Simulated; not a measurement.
# In15O24: results and run times by method

The system is a supercell of composition In15O24 with a charge of −3 per cell. A run at the HSE06 level (39 atoms, 1×1×1 shifted k mesh) took 12 s, on one NVIDIA H100 GPU and 2 threads of an AMD EPYC 7R13 (Zen 3). Every run below took under a minute.

Cell: 39 atoms, edges of 8.911 Å, angles of 109.5°, 13.97 Å³ per atom. Single points with forces, computed with an electronic-structure code. Settings: no spin polarisation. Each one ran with one NVIDIA H100 GPU and 2 threads of an AMD EPYC 7R13 (Zen 3).
- LDA (plane waves to 420 eV with PAW; 1×1×1 shifted mesh): 2.2 s; gap 3.21 eV, largest force 0.537 eV/Å
- PBE (plane waves to 420 eV with PAW; 2×2×2 shifted mesh): 3.7 s; gap 2.05 eV, largest force 0.040 eV/Å
- r²SCAN (plane waves to 500 eV with PAW; 1×1×1 shifted mesh): 4.7 s; gap 3.81 eV, largest force 0.363 eV/Å
- HSE06 (plane waves to 420 eV with PAW; 1×1×1 shifted mesh): 12 s; gap 4.86 eV, largest force 0.566 eV/Å

No ratio to PBE is drawn for r²SCAN or HSE06, since the runs differ in settings. The gap is 1.65 eV wider with HSE06 than with LDA.

Each time is the wall time of a single run on a host shared with other jobs, which makes it rough. Other jobs may have used the GPU too. The program was a development build of December 2026, and later builds may differ in speed. Gaps lie between the cell's highest filled and lowest empty level on the k mesh. The 1×1×1 mesh is coarse, and a denser one would cost more. Results belong to these settings; their convergence is not shown here.
